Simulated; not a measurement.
# C6H5BO: results and run times by method

C6H5BO (SMILES C#CB1C=CC=C1O) has 13 atoms, and is taken here as neutral and with spin multiplicity 1. A run at the r²SCAN-D4/def2-SVP level (137 basis functions) needed 5.1 s, on 2 threads of an Intel Xeon at 2.5 GHz (Skylake/Cascade Lake).

Neighbour distances include: C–O 1.35 Å, C–C 1.21 to 1.47 Å, B–C 1.49 to 1.61 Å, O–H 0.97 Å. Single points, run with an electronic-structure code. Hardware for each run: 2 threads of an Intel Xeon at 2.5 GHz (Skylake/Cascade Lake).

| Method | Basis | Energy (hartree) | HOMO–LUMO gap (eV) | Wall time | Notes |
| --- | --- | --- | --- | --- | --- |
| r²SCAN-D4 | def2-SVP (137 functions) | −331.16701 | 1.33 | 5.1 s | no search from other starts |
| HF | STO-3G (45 functions) | −325.40774 | – | 1.0 s |  |

No ratio is drawn from the two times, since the runs differ in settings.

The r²SCAN-D4/def2-SVP run was launched with `dft run input.yaml --threads 2 --pin off --max-ram 5220MiB --events-out events.jsonl --progress --plain --runs-dir runs`.

Each time is the wall time of a single run on a host shared with other jobs, which makes it rough. The times of the program are those of a development build of December 2026. Unless noted, its times include a search for a lower state from other starts. Results belong to these settings; their convergence is not shown here.
